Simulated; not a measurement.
NaGa63HO96 at 2 levels of theory: results, times and hardware

The system is a supercell of composition NaGa63HO96 with a charge of +1 per cell. A run at the r²SCAN level (161 atoms, 1×1×1 k mesh) finished in 15 s, on one NVIDIA H100 GPU and 4 threads of an AMD EPYC 7R13 (Zen 3). Every run below took under a minute.

Cell: 161 atoms, edges of 12.456, 12.333 and 11.754 Å, angles of 90°, 103.7° and 90°, 10.90 Å³ per atom. Single points with forces, run with an electronic-structure code. Settings: a 1×1×1 k mesh; no spin polarisation. Each one ran with one NVIDIA H100 GPU and 4 threads of an AMD EPYC 7R13 (Zen 3).

Method  Basis                         Gap (eV)  Largest force (eV/Å)  Wall time  Notes
PBE     PAW (an earlier set), 420 eV  0.03      0.007                 10 s       started from an earlier run
r²SCAN  PAW (an earlier set), 500 eV  0.03      0.343                 15 s

No ratio is drawn from the two times, since the runs differ in settings.

Each time is the wall time of a single run on a host shared with other jobs, which makes it rough. Other jobs may have used the GPU too. The program was a development build of December 2026, and later builds may differ in speed. Gaps lie between the cell's highest filled and lowest empty level on the k mesh. Results belong to these settings; their convergence is not shown here.
